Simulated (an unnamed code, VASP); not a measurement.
# WSi2C3 at 2 levels of theory: results, times and hardware

The system is a crystal of composition WSi2C3. A run at the r²SCAN level (6 atoms, 12×12×12 k mesh) took 43 s in the unnamed code, on 1 thread of an Intel Xeon 6975P-C (Granite Rapids).

Starting cell: 6 atoms, space group Imm2, edges of 5.559 Å, angles of 147.9°, 59.9° and 130.8°, 11.40 Å³ per atom. Relaxation of cell and atoms, run with VASP 6.6.1. Settings: plane waves to 600 eV with PAW (C, Si, W_sv); a 12×12×12 k mesh; no spin polarisation; PBE. Result: relaxed volume 11.38 Å³/atom, no gap.

Another cell: 6 atoms, space group Imm2, edges of 5.560 Å, angles of 148.1°, 60° and 130.7°, 11.38 Å³ per atom. Single point with forces and stress, run with the unnamed code. Settings: plane waves to 500 eV with PAW; a 12×12×12 k mesh; no spin polarisation. r²SCAN took 43 s on 1 thread of an Intel Xeon 6975P-C (Granite Rapids). Result: no gap, pressure −3.2 GPa, largest force 0.238 eV/Å.

The r²SCAN run was launched with `dft run input.yaml --threads 1 --pin off --max-ram 2560MiB --backend cpu --events-out ev --progress --plain --runs-dir out`.

Times are wall-clock times, each measured once on a host shared with other jobs, which makes it rough. The unnamed code was a development build of December 2026, and later builds may differ in speed. The results hold for the settings shown, and need not be converged.
